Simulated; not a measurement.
# SiPNH6S at 11 levels of theory: results, times and hardware

SiPNH6S (SMILES NPS[SiH3]) has 10 atoms, and is taken here as neutral and with spin multiplicity 1. A run at the CCSD(T)/def2-TZVPP level (241 basis functions) finished in 4.5 min, on 2 threads of an Intel Xeon Platinum 8375C (Ice Lake).

Neighbour distances include: P–S 2.15 Å, Si–S 2.13 Å, P–N 1.69 Å, P–H 1.42 Å. Single points, computed with an electronic-structure code. Hardware for each run: 2 threads of an Intel Xeon Platinum 8375C (Ice Lake).

| Method | Basis | Energy (hartree) | Correlation energy (hartree) | HOMO–LUMO gap (eV) | Dipole (D) | Wall time | Notes |
| --- | --- | --- | --- | --- | --- | --- | --- |
| BLYP-D4 | def2-TZVPP (241 functions) | −1087.48489 | – | 4.88 | – | 3.3 s |  |
| revPBE-D4 | def2-TZVPP (241 functions) | −1087.31042 | – | 4.97 | – | 3.2 s |  |
| B97M-V | def2-TZVPP (241 functions) | −1087.22726 | – | 5.45 | – | 13 s |  |
| r²SCAN-D4 | def2-TZVPP (241 functions) | −1087.39055 | – | 5.45 | 1.75 | 7.5 s | also forces |
| HSE06-D4 | def2-TZVPP (241 functions) | −1087.02745 | – | 6.13 | – | 6.0 s |  |
| PBE0-D4 | def2-TZVPP (241 functions) | −1087.05198 | – | 6.91 | – | 4.7 s |  |
| r²SCANh-D4 | def2-TZVPP (241 functions) | −1087.38241 | – | 6.17 | – | 7.5 s |  |
| PBE-QIDH | def2-TZVPP (241 functions) | −1086.77965 | – | – | – | 8.5 s | 16 frozen orbitals |
| MP2 | def2-QZVPP (447 functions) | −1086.00966 | −0.72714 | – | – | 30 s | 16 frozen orbitals |
| RPA@PBE | def2-TZVPP (241 functions) | −1086.36329 | −1.17406 | – | – | 5.5 s | 16 frozen orbitals |
| CCSD(T) | def2-TZVPP (241 functions) | −1086.00989 | −0.76072 | – | – | 4.5 min | 16 frozen orbitals |

At the same numerical settings on the same kind of machine, PBE-QIDH/def2-TZVPP took about 2.6 times as long as BLYP-D4/def2-TZVPP, RPA@PBE/def2-TZVPP about 1.7 times and CCSD(T)/def2-TZVPP about 82 times. No ratio to BLYP-D4/def2-TZVPP is drawn for r²SCAN-D4/def2-TZVPP or MP2/def2-QZVPP, since the runs differ in settings.

The CCSD(T)/def2-TZVPP run was launched with `dft run in.yaml --threads 2 --pin off --events-out ev --progress --plain --max-ram 4352MiB`.

Times are wall-clock times, each measured once on a shared host, where other jobs can slow it. The program was a development build of December 2026, and later builds may differ in speed. Unless noted, its times include a search for a lower state from other starts. The results hold for the settings shown, and need not be converged.
